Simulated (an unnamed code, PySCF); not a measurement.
# C5H3NOS: results and run times by method

C5H3NOS (SMILES N#Cc1cocc1S) has 11 atoms, and is taken here as neutral and with spin multiplicity 1. A run at the CCSD(T)/def2-SVP level (131 basis functions) finished in 23 s in the unnamed code, on 4 threads of an Arm Neoverse V1.

Neighbour distances include: C–S 1.75 Å, C–O 1.34 to 1.37 Å, C–N 1.17 Å, C–C 1.37 to 1.45 Å. Single points, run with the unnamed code. Hardware for each run: 4 threads of an Arm Neoverse V1.

| Method | Basis | Energy (hartree) | Correlation energy (hartree) | Wall time | Notes |
| --- | --- | --- | --- | --- | --- |
| MP2 | def2-TZVPP (301 functions) | −719.37718 | −1.36555 | 8.7 s | 12 frozen orbitals |
| CCSD(T) | def2-SVP (131 functions) | −718.69452 | −1.18885 | 23 s | 12 frozen orbitals |

No ratio is drawn from the two times, since the runs differ in settings.

Another geometry was used too. Neighbour distances include: C–S 1.75 Å, C–O 1.33 to 1.35 Å, C–N 1.15 Å, C–C 1.37 to 1.43 Å. NMR calculation, run with PySCF 2.14.0 (with in-house routines). Settings: pcSseg-1 (158 functions); density fitting; PBE0. Result: mean C shielding 57.0 ppm, mean H shielding 25.51 ppm, HOMO–LUMO gap 5.76 eV.

Neighbour distances include: C–S 1.75 Å, C–O 1.33 to 1.35 Å, C–N 1.15 Å, C–C 1.37 to 1.43 Å. Single point, run with the unnamed code. Settings: def2-SVP (131 functions); no search from other starts. r²SCAN-D4 took 2.8 s on 2 threads of an Intel Xeon at 2.7 GHz. Result: energy −719.88922 hartree, HOMO–LUMO gap 3.98 eV.

The CCSD(T)/def2-SVP run was launched with `dft run input.yaml --threads 4 --pin off --max-ram 7830MiB --events-out events.jsonl --progress --plain --runs-dir runs`.

Each time is the wall time of a single run on a shared host, where other jobs can slow it. The times of the unnamed code are those of a development build of December 2026. Unless noted, its times include a search for a lower state from other starts. Results belong to these settings; their convergence is not shown here.
